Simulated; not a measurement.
# The cost of calculations on C5H11N3Ti

C5H11N3Ti has 20 atoms, and is taken here as neutral and with spin multiplicity 1. A run at the RPA@PBE/def2-TZVP level (359 basis functions) took 24 s, on 4 threads of an Arm Neoverse V1, building on an earlier run. Every run below took under a minute.

Neighbour distances include: Ti–N 1.90 Å, Ti–C 2.41 to 2.44 Å, C–C 1.41 to 1.42 Å, N–H 1.02 Å. Single points, run with an electronic-structure code. Settings: def2-TZVP (359 functions); no search from other starts; started from an earlier run. Hardware for each run: 4 threads of an Arm Neoverse V1.

| Method | Energy (hartree) | Correlation energy (hartree) | HOMO–LUMO gap (eV) | Dipole (D) | Wall time | Notes |
| --- | --- | --- | --- | --- | --- | --- |
| LDA | −1205.96683 | – | 3.76 | – | 4.5 s |  |
| PBE-D4 | −1210.48797 | – | 3.78 | – | 8.0 s |  |
| r²SCAN-D4 | −1210.91480 | – | 4.11 | – | 15 s |  |
| B3LYP-D4 | −1211.18222 | – | 5.47 | 0.31 | 21 s | also forces |
| BHLYP-D4 | −1210.87019 | – | 8.07 | – | 20 s |  |
| PBE0-D4 | −1210.51575 | – | 5.97 | – | 14 s |  |
| MP2 | −1209.56548 | −1.86276 | – | – | 18 s | 13 frozen orbitals |
| RPA@PBE | −1210.45877 | −2.89188 | – | – | 24 s | 13 frozen orbitals |

No ratio to PBE-D4 is drawn for the higher levels, because of different settings or a start from an earlier run.

The RPA@PBE run was launched with `dft run in.yaml --threads 4 --pin off --events-out ev --progress --plain --max-ram 4787MiB`.

Each time is the wall time of a single run on a host shared with other jobs, which makes it rough. The program was a development build of December 2026, and later builds may differ in speed. The results hold for the settings shown, and need not be converged.
